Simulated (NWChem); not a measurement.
CHClF4OSi at 2 levels of theory: results, times and hardware

CHClF4OSi has 9 atoms, and is taken here as neutral and with spin multiplicity 1. A run at the MP2/def2-SVP level (125 basis functions) finished in 26 s in NWChem, on 1 thread of an Intel Xeon Platinum 8488C (Sapphire Rapids).

Neighbour distances: Si–Cl 2.11 Å, Si–O 1.64 Å, C–F 1.32 Å, O–H 0.96 Å. No bond of normal length joins CF4 and SiHOCl, which come within 2.77 Å. Single point, computed with NWChem 7.3.0. Settings: 6-31G* (122 functions). SVWN5 took 19 s on 1 thread of an Intel Xeon Platinum 8581C (Emerald Rapids). Result: energy −1256.98546 hartree, dipole 1.24 D.

Another geometry was used too. Neighbour distances: Si–Cl 2.11 Å, Si–O 1.64 Å, C–F 1.32 Å, O–H 0.96 Å. No bond of normal length joins CF4 and SiHOCl, which come within 2.16 Å. Single point, run with NWChem 7.3.0. Settings: def2-SVP (125 functions). MP2 (16 frozen orbitals) took 26 s on 1 thread of an Intel Xeon Platinum 8488C (Sapphire Rapids). Result: energy −1260.18718 hartree, correlation energy −1.26233 hartree.

The MP2/def2-SVP run was launched with:
    nwchem sp.nw > sp.out

Times are wall-clock times, each measured once on a host shared with other jobs, which makes it rough. Results belong to these settings; their convergence is not shown here.
